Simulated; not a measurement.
# Timings for C2H6NSi: LDA, CCSD(T) and more

C2H6NSi (SMILES C=C[SiH2][NH]) has 10 atoms, and is taken here as neutral and with spin multiplicity 2. A run at the CCSD(T)/def2-TZVPP level (219 basis functions) needed 3.8 min, on 4 threads of an Arm Neoverse V1. Every run below took under five minutes.

Neighbour distances include: Si–N 1.75 Å, Si–C 1.85 Å, C–C 1.33 Å, Si–H 1.49 Å. Single points, computed with an electronic-structure code. Settings: unrestricted. Each one ran with 4 threads of an Arm Neoverse V1.

| Method | Basis | Energy (hartree) | Correlation energy (hartree) | Dipole (D) | Wall time | Notes |
| --- | --- | --- | --- | --- | --- | --- |
| LDA | def2-TZVPP (219 functions) | −421.67037 | – | – | 1.7 s |  |
| BLYP-D4 | def2-TZVPP (219 functions) | −424.00922 | – | – | 2.6 s |  |
| B97M-V | def2-TZVPP (219 functions) | −423.97256 | – | – | 11 s |  |
| r²SCAN-D4 | def2-TZVPP (219 functions) | −423.94867 | – | 1.07 | 7.5 s | also forces |
| HSE06-D4 | def2-TZVPP (219 functions) | −423.75568 | – | – | 4.9 s |  |
| PBE0-D4 | def2-TZVPP (219 functions) | −423.77048 | – | – | 4.2 s |  |
| r²SCAN0-D4 | def2-TZVPP (219 functions) | −423.93085 | – | – | 9.5 s |  |
| PBE-QIDH | def2-TZVPP (219 functions) | −423.65695 | – | – | 8.5 s | 8 frozen orbitals |
| MP2 | def2-QZVPP (421 functions) | −423.30401 | −0.65807 | – | 66 s | 8 frozen orbitals |
| RPA@PBE | def2-TZVPP (219 functions) | −423.65995 | −1.08277 | – | 6.0 s | 8 frozen orbitals |
| CCSD(T) | def2-TZVPP (219 functions) | −423.32253 | −0.69201 | – | 3.8 min | 8 frozen orbitals |

No ratio to LDA/def2-TZVPP is drawn for the higher levels, because of different settings or searches for a lower state.

The CCSD(T)/def2-TZVPP run was launched with `dft run in.yaml --threads 4 --pin off --events-out ev --progress --plain --max-ram 10444MiB`.

Each time is the wall time of a single run on a host shared with other jobs, which makes it rough. The program was a development build of December 2026, and later builds may differ in speed. Unless noted, its times include a search for a lower state from other starts. Results belong to these settings; their convergence is not shown here.
